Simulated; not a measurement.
CH2IN at 8 levels of theory: results, times and hardware

CH2IN has 5 atoms, and is taken here with a charge of +1 and with spin multiplicity 2. A run at the CCSD(T)/def2-TZVPP level (140 basis functions) needed 1.8 min, on 2 threads of an Arm Neoverse V2. Every run below took under five minutes.

Neighbour distances: C–I 2.10 Å, C–N 1.25 Å, N–H 1.02 Å, C–H 1.09 Å. Single points, run with an electronic-structure code. Settings: unrestricted; core potential. Each one ran with 2 threads of an Arm Neoverse V2.

Method     Basis                       Energy (hartree)  Correlation energy (hartree)  Wall time  Notes
PBE-D4     def2-TZVPP (140 functions)  −391.30030        –                             11 s
r²SCAN-D4  def2-TZVPP (140 functions)  −391.47952        –                             20 s
B3LYP-D4   def2-TZVPP (140 functions)  −391.51822        –                             17 s
PBE0-D4    def2-TZVPP (140 functions)  −391.31977        –                             14 s
ωB97M-V    def2-TZVPP (140 functions)  −391.36159        –                             41 s
B2PLYP     def2-TZVPP (140 functions)  −391.17187        –                             20 s       6 frozen orbitals
MP2        def2-QZVPP (256 functions)  −390.82460        −0.99776                      79 s       6 frozen orbitals
CCSD(T)    def2-TZVPP (140 functions)  −390.65500        −0.83391                      1.8 min    6 frozen orbitals

No ratio to PBE-D4/def2-TZVPP is drawn for the higher levels, because of different settings or searches for a lower state. ⟨S²⟩ of the unrestricted determinant reaches 0.93, against 0.75 for a pure spin state.

The CCSD(T)/def2-TZVPP run was launched with:
    dft run in.yaml --threads 2 --pin off --events-out ev --progress --plain --max-ram 4352MiB

Times are wall-clock times, each measured once on a host shared with other jobs, which makes it rough. The times of the program are those of a development build of December 2026. Unless noted, its times include a search for a lower state from other starts. Results belong to these settings; their convergence is not shown here.
